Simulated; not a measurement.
# How long does PBE0 take for BNH2OClF?

BNH2OClF (SMILES NOB(F)Cl) has 7 atoms, and is taken here as neutral and with spin multiplicity 3, which need not be its ground state. A run at the PBE0/def2-TZVPD level (218 basis functions) took 15 s, on 1 thread of an Intel Xeon 6975P-C (Granite Rapids). Every run below took under a minute.

Neighbour distances include: B–Cl 1.75 Å, N–O 1.44 Å, B–F 1.32 Å, B–O 1.35 Å. Single point, computed with an electronic-structure code. Settings: def2-TZVPD (218 functions); unrestricted. PBE0 took 15 s on 1 thread of an Intel Xeon 6975P-C (Granite Rapids). Result: energy −715.64134 hartree.

Another geometry was used too. Neighbour distances include: B–Cl 1.74 Å, N–O 1.42 Å, B–F 1.32 Å, B–O 1.32 Å. Single point, computed with an electronic-structure code. Settings: def2-SVP (84 functions); unrestricted; no search from other starts. r²SCAN-D4 took 2.5 s on 1 thread of an Intel Xeon 6975P-C (Granite Rapids). Result: energy −715.44744 hartree.

The PBE0/def2-TZVPD run was launched with `dft run input.yaml --threads 1 --pin off --max-ram 2610MiB --events-out events.jsonl --progress --plain --runs-dir runs`.

Each time is the wall time of a single run on a host shared with other jobs, which makes it rough. The program was a development build of December 2026, and later builds may differ in speed. Unless noted, its times include a search for a lower state from other starts. Results belong to these settings; their convergence is not shown here.
